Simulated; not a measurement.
# Si2H2ClF3: results and run times by method

Si2H2ClF3 (SMILES F[Si](F)(F)[SiH2]Cl) has 8 atoms, and is taken here as neutral and with spin multiplicity 3, which need not be its ground state. A run at the PBE0/def2-SVPD level (160 basis functions) needed 9.0 s, on 2 threads of an Intel Xeon Platinum 8581C (Emerald Rapids).

Neighbour distances: Si–Cl 2.07 Å, Si–Si 2.33 Å, Si–F 1.60 to 1.61 Å, Si–H 1.49 Å. Single point, run with an electronic-structure code. Settings: def2-SVPD (160 functions); unrestricted. PBE0 took 9.0 s on 2 threads of an Intel Xeon Platinum 8581C (Emerald Rapids). Result: energy −1338.72975 hartree.

Another geometry was used too. Neighbour distances: Si–Cl 2.00 Å, Si–Si 2.28 Å, Si–F 1.59 Å, Si–H 1.47 Å. Single point, run with an electronic-structure code. Settings: def2-SVP (106 functions); unrestricted; no search from other starts. r²SCAN-D4 took 2.0 s on 2 threads of an Intel Xeon Platinum 8581C (Emerald Rapids). Result: energy −1339.16112 hartree.

The PBE0/def2-SVPD run was launched with `dft run input.yaml --threads 2 --pin off --max-ram 4350MiB --events-out events.jsonl --progress --plain --runs-dir runs`.

Each time is the wall time of a single run on a host shared with other jobs, which makes it rough. The times of the program are those of a development build of December 2026. Unless noted, its times include a search for a lower state from other starts. Results belong to these settings; their convergence is not shown here.
